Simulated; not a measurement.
# Si2PF2 at 2 levels of theory: results, times and hardware

Si2PF2 (SMILES F[Si]1(F)[Si-]=P1) has 5 atoms, and is taken here with a charge of −1 and with spin multiplicity 3, which need not be its ground state. A run at the PBE0/def2-TZVPD level (209 basis functions) finished in 18 s, on 2 threads of an Arm Neoverse V2. Every run below took under a minute.

Neighbour distances: Si–P 2.15 to 2.24 Å, Si–Si 2.26 Å, Si–F 1.67 Å. Single point, computed with an electronic-structure code. Settings: def2-TZVPD (209 functions); unrestricted. PBE0 took 18 s on 2 threads of an Arm Neoverse V2. Result: energy −1119.71027 hartree.

Another geometry was used too. Neighbour distances: Si–P 2.18 to 2.22 Å, Si–Si 2.30 Å, Si–F 1.66 Å. Single point, run with an electronic-structure code. Settings: def2-SVPD (118 functions); unrestricted; no search from other starts. r²SCAN-D4 took 6.0 s on 2 threads of an Arm Neoverse V2. Result: energy −1119.55306 hartree.

The highest filled level lies above zero in at least one run, where the extra charge is then held only by the finite basis.

The PBE0/def2-TZVPD run was launched with `dft run input.yaml --threads 2 --pin off --max-ram 4350MiB --events-out events.jsonl --progress --plain --runs-dir runs`.

Times are wall-clock times, each measured once on a shared host, where other jobs can slow it. The program was a development build of December 2026, and later builds may differ in speed. Unless noted, its times include a search for a lower state from other starts. Results belong to these settings; their convergence is not shown here.
